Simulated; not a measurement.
C4H3ClFN at 3 levels of theory: results, times and hardware

C4H3ClFN (SMILES Fc1cc(Cl)c[nH]1) has 10 atoms, and is taken here as neutral and with spin multiplicity 1. A run at the CCSD(T)/def2-SVP level (117 basis functions) finished in 25 s, on 2 threads of an Arm Neoverse V1. Every run below took under a minute.

Neighbour distances include: C–Cl 1.72 Å, C–F 1.32 Å, C–N 1.36 to 1.38 Å, C–C 1.37 to 1.43 Å. Single points, run with an electronic-structure code. Hardware for each run: 2 threads of an Arm Neoverse V1.

Method   Basis                       Energy (hartree)  Correlation energy (hartree)  Wall time  Notes
MP2      def2-TZVPP (270 functions)  −767.96998        −1.26419                      14 s       11 frozen orbitals
CCSD(T)  def2-SVP (117 functions)    −767.25764        −1.06705                      25 s       11 frozen orbitals

No cost ratio is given, since the runs differ in settings.

Another geometry was used too. Neighbour distances include: C–Cl 1.71 Å, C–F 1.33 Å, C–N 1.35 to 1.37 Å, C–C 1.36 to 1.42 Å. Single point, run with an electronic-structure code. Settings: def2-SVP (117 functions); no search from other starts. r²SCAN-D4 took 2.7 s on 2 threads of an Arm Neoverse V1. Result: energy −768.43912 hartree, HOMO–LUMO gap 5.46 eV.

The CCSD(T)/def2-SVP run was launched with:
    dft run input.yaml --threads 2 --pin off --max-ram 5220MiB --events-out events.jsonl --progress --plain --runs-dir runs

Times are wall-clock times, each measured once on a host shared with other jobs, which makes it rough. The times of the program are those of a development build of December 2026. Unless noted, its times include a search for a lower state from other starts. The results hold for the settings shown, and need not be converged.
